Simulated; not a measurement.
# What PBE and CCSDT(Q) cost for CH2Zr

CH2Zr has 4 atoms, and is taken here as neutral and with spin multiplicity 5, which need not be its ground state. A run at the CCSDT(Q)/def2-TZVPP level (115 basis functions) needed 2.7 min, on one NVIDIA H100 GPU and 2 threads of an AMD EPYC 7R13 (Zen 3). Every run below took under five minutes.

Neighbour distances: Zr–C 1.96 Å, C–H 1.09 Å. Single points, run with an electronic-structure code. Settings: def2-TZVPP (115 functions); unrestricted; core potential.

| Method | Energy (hartree) | Correlation energy (hartree) | Wall time | Hardware | Notes |
| --- | --- | --- | --- | --- | --- |
| PBE | −86.12053 | – | 15 s | 1 × NVIDIA H100 + 2 threads, AMD EPYC 7R13 (Zen 3) |  |
| revPBE | −86.20017 | – | 22 s | 1 × NVIDIA H100 + 2 threads, AMD EPYC 7R13 (Zen 3) |  |
| r²SCAN | −86.16935 | – | 37 s | 1 × NVIDIA H100 + 2 threads, AMD EPYC 7R13 (Zen 3) |  |
| HF | −85.43193 | – | 13 s | 1 thread, AMD EPYC 7R13 (Zen 3) |  |
| B3LYP | −86.18351 | – | 14 s | 1 × NVIDIA H100 + 2 threads, AMD EPYC 7R13 (Zen 3) |  |
| PBE0 | −86.10644 | – | 11 s | 1 × NVIDIA H100 + 2 threads, AMD EPYC 7R13 (Zen 3) |  |
| ωB97M-V | −86.04783 | – | 50 s | 1 × NVIDIA H100 + 2 threads, AMD EPYC 7R13 (Zen 3) |  |
| B2PLYP | −85.96104 | – | 29 s | 1 × NVIDIA H100 + 2 threads, AMD EPYC 7R13 (Zen 3) | 5 frozen orbitals |
| RPA@PBE | −85.81446 | −0.40900 | 19 s | 1 × NVIDIA H100 + 2 threads, AMD EPYC 7R13 (Zen 3) | 5 frozen orbitals |
| CCSD(T) | −85.66112 | −0.22918 | 1.8 min | 1 × NVIDIA H100 + 2 threads, AMD EPYC 7R13 (Zen 3) | 5 frozen orbitals |
| CCSDT(Q) | −85.66246 | −0.23053 | 2.7 min | 1 × NVIDIA H100 + 2 threads, AMD EPYC 7R13 (Zen 3) | 5 frozen orbitals |

No ratio to PBE is drawn for the higher levels, because of searches for a lower state. CCSDT(Q) lies 1.34 millihartree below CCSD(T).

Another geometry was used too. Neighbour distances: Zr–C 2.19 Å, C–H 1.10 Å. Single points, computed with an electronic-structure code. Settings: def2-SVP (55 functions); unrestricted; core potential. Each run used 1 thread of an Arm Neoverse V1.

| Method | Energy (hartree) | Correlation energy (hartree) | Wall time | Notes |
| --- | --- | --- | --- | --- |
| PBE | −86.07758 | – | 28 s |  |
| MP2 | −85.55294 | −0.15301 | 4.5 s | 5 frozen orbitals |

No cost ratio is given, because of searches for a lower state.

The CCSDT(Q)/def2-TZVPP run was launched with `dft run in.yaml --threads 2 --pin off --events-out ev --progress --plain --max-ram 24576MiB --backend cuda --devices 0, --max-vram 18GiB`.

Times are wall-clock times, each measured once on a host shared with other jobs, which makes it rough. Other jobs may have used the GPU too. The program was a development build of December 2026, and later builds may differ in speed. Unless noted, its times include a search for a lower state from other starts. Results belong to these settings; their convergence is not shown here.
